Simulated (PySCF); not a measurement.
# C5H10BN at 2 levels of theory: results, times and hardware

C5H10BN (SMILES CC#CB(N)CC) has 17 atoms, and is taken here as neutral and with spin multiplicity 1. An NMR calculation at the B3LYP/pcSseg-1 level (169 basis functions) finished in 16 s in PySCF, on 1 thread of an Arm Neoverse V2. Every run below took under a minute.

Neighbour distances include: C–C 1.21 to 1.53 Å, B–N 1.39 Å, B–C 1.52 to 1.60 Å, N–H 1.01 Å. NMR calculations with field gradients, computed with PySCF 2.14.0 (with in-house routines). Settings: pcSseg-1 (169 functions); density fitting. Each run used 1 thread of an Arm Neoverse V2.
- B3LYP: 16 s; mean C shielding 133.8 ppm, mean H shielding 29.93 ppm, HOMO–LUMO gap 6.72 eV
- PBE0: 17 s; mean C shielding 138.6 ppm, mean H shielding 29.81 ppm, HOMO–LUMO gap 7.15 eV

No ratio is drawn from the two times, since the runs differ in settings.

Times are wall-clock times, each measured once on a host shared with other jobs, which makes it rough. The results hold for the settings shown, and need not be converged.
